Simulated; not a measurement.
# C5H6O2SSi: results and run times by method

C5H6O2SSi (SMILES O=c1cc(S[SiH3])cco1) has 15 atoms, and is taken here as neutral and with spin multiplicity 1. A run at the CCSD(T)/def2-SVP level (164 basis functions) needed 67 s, on 4 threads of an Arm Neoverse V2. Every run below took under five minutes.

Neighbour distances include: Si–S 2.17 Å, C–S 1.78 Å, C–O 1.20 to 1.42 Å, C–C 1.36 to 1.45 Å. Single points, computed with an electronic-structure code. Hardware for each run: 4 threads of an Arm Neoverse V2.
- MP2 (def2-TZVPP, 385 functions; 17 frozen orbitals): 17 s; energy −1030.70830 hartree, correlation energy −1.53258 hartree
- CCSD(T) (def2-SVP, 164 functions; 17 frozen orbitals): 67 s; energy −1029.87609 hartree, correlation energy −1.33852 hartree

No ratio is drawn from the two times, since the runs differ in settings.

Another geometry was used too. Neighbour distances include: Si–S 2.16 Å, C–S 1.78 Å, C–O 1.20 to 1.39 Å, C–C 1.35 to 1.45 Å. Single point, computed with an electronic-structure code. Settings: def2-SVP (164 functions); no search from other starts. r²SCAN-D4 took 2.7 s on 4 threads of an Arm Neoverse V2. Result: energy −1031.56855 hartree.

The CCSD(T)/def2-SVP run was launched with `dft run input.yaml --threads 4 --pin off --max-ram 7830MiB --events-out events.jsonl --progress --plain --runs-dir runs`.

Times are wall-clock times, each measured once on a shared host, where other jobs can slow it. The program was a development build of December 2026, and later builds may differ in speed. Unless noted, its times include a search for a lower state from other starts. The results hold for the settings shown, and need not be converged.
